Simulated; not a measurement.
# The cost of calculations on Ca31O33

The system is a supercell of composition Ca31O33 with a charge of −2 per cell. A run at the HSE06 level (64 atoms, 1×1×1 shifted k mesh) needed 12 s, on one NVIDIA GB200 GPU and 8 threads of an Arm Neoverse V2. Every run below took under a minute.

Cell: 64 atoms, edges of 9.535 Å, angles of 90°, 13.55 Å³ per atom. Single point with forces, populations and analysis of states, computed with an electronic-structure code. Settings: plane waves to 420 eV with PAW; a 1×1×1 shifted k mesh; no spin polarisation; symmetry off. HSE06 took 12 s on one NVIDIA GB200 GPU and 8 threads of an Arm Neoverse V2. Result: gap 5.38 eV, largest force 0.423 eV/Å.

Starting cell: 64 atoms, edges of 9.535 Å, angles of 90°, 13.55 Å³ per atom. Its atoms' positions may differ from those above. Relaxation of the atoms, computed with an electronic-structure code. Further output: populations. Settings: plane waves to 420 eV with PAW; a 1×1×1 shifted k mesh; no spin polarisation; symmetry off. PBEsol took 7.7 s on one NVIDIA GB200 GPU and 8 threads of an Arm Neoverse V2. Result: gap 3.57 eV.

The HSE06 run was launched with `dft run in.yaml --threads 8 --pin off --max-ram 118750MiB --runs-dir r --events-out ev --progress --plain --backend cuda --devices 0, --max-vram 170GiB`.

Times are wall-clock times, each measured once on a shared host, where other jobs can slow it. Other jobs may have used the GPU too. The times of the program are those of a development build of December 2026. Gaps lie between the cell's highest filled and lowest empty level on the k mesh. The results hold for the settings shown, and need not be converged.
